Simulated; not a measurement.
CFOS2 at 4 levels of theory: results, times and hardware

CFOS2 (SMILES O=C(F)S[S]) has 5 atoms, and is taken here as neutral and with spin multiplicity 2. A run at the MP2/def2-TZVPP level (177 basis functions) needed 54 s, on 1 thread of an AMD EPYC (Zen 3). Every run below took under five minutes.

Neighbour distances: S–S 2.01 Å, C–S 1.85 Å, C–F 1.35 Å, C–O 1.19 Å. Single points, computed with an electronic-structure code. Settings: unrestricted. Each run used 1 thread of an AMD EPYC (Zen 3).

Method   Basis                       Energy (hartree)  Correlation energy (hartree)  Dipole (D)  Wall time  Notes
PBE0     def2-TZVPD (209 functions)  −1009.16750       –                             1.32        70 s       also forces
MP2      def2-TZVPP (177 functions)  −1008.27715       −0.94630                      –           54 s       13 frozen orbitals
CCSD(T)  def2-SVP (78 functions)     −1007.56449       −0.78119                      –           48 s       13 frozen orbitals

No ratio to PBE0/def2-TZVPD is drawn for MP2/def2-TZVPP or CCSD(T)/def2-SVP, since the runs differ in settings.

Another geometry was used too. Neighbour distances: S–S 1.95 Å, C–S 1.80 Å, C–F 1.34 Å, C–O 1.17 Å. Single point, run with an electronic-structure code. Settings: def2-SVP (78 functions); unrestricted; no search from other starts. r²SCAN-D4 took 9.0 s on 1 thread of an AMD EPYC (Zen 3). Result: energy −1008.97833 hartree.

The MP2/def2-TZVPP run was launched with:
    dft run input.yaml --threads 1 --pin off --max-ram 2610MiB --events-out events.jsonl --progress --plain --runs-dir runs

Times are wall-clock times, each measured once on a host shared with other jobs, which makes it rough. The times of the program are those of a development build of December 2026. Unless noted, its times include a search for a lower state from other starts. The results hold for the settings shown, and need not be converged.
